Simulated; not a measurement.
# Timings for BNH3Cl2: HF and PBE0

BNH3Cl2 has 7 atoms, and is taken here as neutral and with spin multiplicity 2. A geometry optimisation at the PBE0/def2-SVP level (79 basis functions) finished in 55 s, on 2 threads of an Intel Xeon 6975P-C (Granite Rapids).

Neighbour distances at the start: B–Cl 1.75 Å, B–N 1.38 Å, Cl–H 1.33 Å, N–H 1.01 to 1.02 Å. No bond of normal length joins BNH2Cl and HCl, which come within 3.06 Å. Geometry optimisation, run with an electronic-structure code. Settings: def2-SVP (79 functions); unrestricted. PBE0 took 55 s on 2 threads of an Intel Xeon 6975P-C (Granite Rapids). Result: energy −1001.07391 hartree, dipole 3.39 D.

Neighbour distances at the start: B–Cl 1.77 Å, B–N 1.38 Å, Cl–H 1.32 Å, N–H 0.99 to 1.00 Å. No bond of normal length joins BNH2Cl and HCl, which come within 3.07 Å. Geometry optimisation, computed with an electronic-structure code. Settings: 6-31G* (74 functions); unrestricted. HF took 34 s on 1 thread of an Arm Neoverse V2. Result: energy −999.86691 hartree, dipole 1.91 D.

The PBE0/def2-SVP run was launched with `dft run input.yaml --threads 2 --pin off --max-ram 3072MiB --backend cpu --events-out ev --progress --plain --runs-dir out`.

Each time is the wall time of a single run on a host shared with other jobs, which makes it rough. The times of the program are those of a development build of December 2026. Unless noted, its times include a search for a lower state from other starts. The results hold for the settings shown, and need not be converged.
